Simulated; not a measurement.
# Timings for Sn2O6: PBE, CCSD(T) and more

Sn2O6 has 8 atoms, and is taken here as neutral and with spin multiplicity 1. A run at the CCSD(T)/def2-SVP level (136 basis functions) took 61 s, on 4 threads of an Arm Neoverse V1, building on an earlier run. Every run below took under five minutes.

Neighbour distances: Sn–Sn 3.14 Å, Sn–O 2.01 to 2.35 Å, O–O 1.42 to 1.43 Å. Single points, run with an electronic-structure code. Settings: no search from other starts; core potential; started from an earlier run. Each run used 4 threads of an Arm Neoverse V1.

| Method | Basis | Energy (hartree) | Correlation energy (hartree) | HOMO–LUMO gap (eV) | Dipole (D) | Wall time | Notes |
| --- | --- | --- | --- | --- | --- | --- | --- |
| PBE-D4 | def2-TZVP (286 functions) | −879.55119 | – | 3.40 | 1.00 | 5.5 s | also forces |
| r²SCAN-D4 | def2-TZVP (286 functions) | −879.91750 | – | 3.84 | – | 9.5 s |  |
| CAM-B3LYP-D4 | def2-TZVP (286 functions) | −879.78464 | – | 7.55 | – | 9.5 s |  |
| LC-ωPBE | def2-TZVP (286 functions) | −879.70990 | – | 9.82 | – | 6.5 s |  |
| PBE0-D4 | def2-TZVP (286 functions) | −879.49133 | – | 5.35 | – | 8.5 s |  |
| MP2 | def2-TZVP (286 functions) | −877.84326 | −2.05563 | – | – | 12 s | 14 frozen orbitals |
| RPA@PBE | def2-TZVP (286 functions) | −878.61815 | −2.99755 | – | – | 16 s | 14 frozen orbitals |
| CCSD(T) | def2-SVP (136 functions) | −876.59055 | −1.39225 | – | – | 61 s | 14 frozen orbitals |

No ratio to PBE-D4/def2-TZVP is drawn for the higher levels, since the runs differ in settings.

The CCSD(T)/def2-SVP run was launched with `dft run in.yaml --threads 4 --pin off --events-out ev --progress --plain --max-ram 8704MiB`.

Times are wall-clock times, each measured once on a host shared with other jobs, which makes it rough. The times of the program are those of a development build of December 2026. Results belong to these settings; their convergence is not shown here.
